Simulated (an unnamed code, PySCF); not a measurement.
# What PBE0 cost for C4H4O

C4H4O has 9 atoms, and is taken here as neutral and with spin multiplicity 1. A TDDFT calculation at the PBE0/def2-SVPD level (135 basis functions) needed 7.6 s in PySCF, on 1 thread of an Arm Neoverse V1.

Neighbour distances at the start: C–O 1.20 Å, C–C 1.21 to 1.57 Å, C–H 1.06 to 1.10 Å. Geometry optimisation, computed with the unnamed code. Settings: def2-SVP (90 functions); unrestricted; B3LYP-D4 on 2 threads of an Arm Neoverse V2. Result: energy −229.80604 hartree, dipole 2.53 D.

Another geometry was used too. Neighbour distances: C–O 1.20 Å, C–C 1.20 to 1.51 Å, C–H 1.05 to 1.11 Å. TDDFT calculation with polarisability, run with PySCF 2.14.0 (with in-house routines). Settings: def2-SVPD (135 functions); density fitting. PBE0 (6 singlets and 2 triplets) took 7.6 s on 1 thread of an Arm Neoverse V1. Result: lowest singlet excitation 4.31 eV, HOMO–LUMO gap 6.57 eV.

The B3LYP-D4/def2-SVP run was launched with `dft run input.yaml --threads 2 --pin off --max-ram 3072MiB --backend cpu --events-out ev --progress --plain --runs-dir out`.

Each time is the wall time of a single run on a shared host, where other jobs can slow it. The unnamed code was a development build of December 2026. Results belong to these settings; their convergence is not shown here.
